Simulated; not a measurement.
# Ge4 at 9 levels of theory: results, times and hardware

Ge4 has 4 atoms, and is taken here with a charge of +1 and with spin multiplicity 2. A run at the CCSD(T)/def2-SVP level (128 basis functions) needed 90 s, on 4 threads of an Arm Neoverse V1, building on an earlier run.

Neighbour distances: Ge–Ge 2.42 to 2.85 Å. Single points, run with an electronic-structure code. Settings: unrestricted; no search from other starts. Each one ran with 4 threads of an Arm Neoverse V1.

| Method | Basis | Energy (hartree) | Correlation energy (hartree) | Wall time | Notes |
| --- | --- | --- | --- | --- | --- |
| PBE-D4 | def2-TZVP (192 functions) | −8306.55242 | – | 5.5 s | started from an earlier run; also forces |
| B97M-V | def2-TZVP (192 functions) | −8306.20566 | – | 22 s | started from an earlier run |
| r²SCAN-D4 | def2-TZVP (192 functions) | −8307.73915 | – | 15 s | started from an earlier run |
| HF | STO-3G (72 functions) | −8206.79397 | – | 7.5 s |  |
| LC-ωPBE | def2-TZVP (192 functions) | −8306.59290 | – | 23 s | started from an earlier run |
| PBE0-D4 | def2-TZVP (192 functions) | −8306.73737 | – | 12 s | started from an earlier run |
| MP2 | def2-TZVP (192 functions) | −8302.12796 | −0.91199 | 75 s | 36 frozen orbitals; started from an earlier run |
| RPA@PBE | def2-TZVP (192 functions) | −8302.47706 | −1.35204 | 8.5 s | 36 frozen orbitals; started from an earlier run |
| CCSD(T) | def2-SVP (128 functions) | −8301.02458 | −0.86905 | 90 s | 36 frozen orbitals; started from an earlier run |

No ratio to PBE-D4/def2-TZVP is drawn for the higher levels, since the runs differ in settings. ⟨S²⟩ of the unrestricted determinant reaches 1.90, against 0.75 for a pure spin state.

The CCSD(T)/def2-SVP run was launched with `dft run in.yaml --threads 4 --pin off --events-out ev --progress --plain --max-ram 4787MiB`.

Times are wall-clock times, each measured once on a host shared with other jobs, which makes it rough. The program was a development build of December 2026, and later builds may differ in speed. The results hold for the settings shown, and need not be converged.
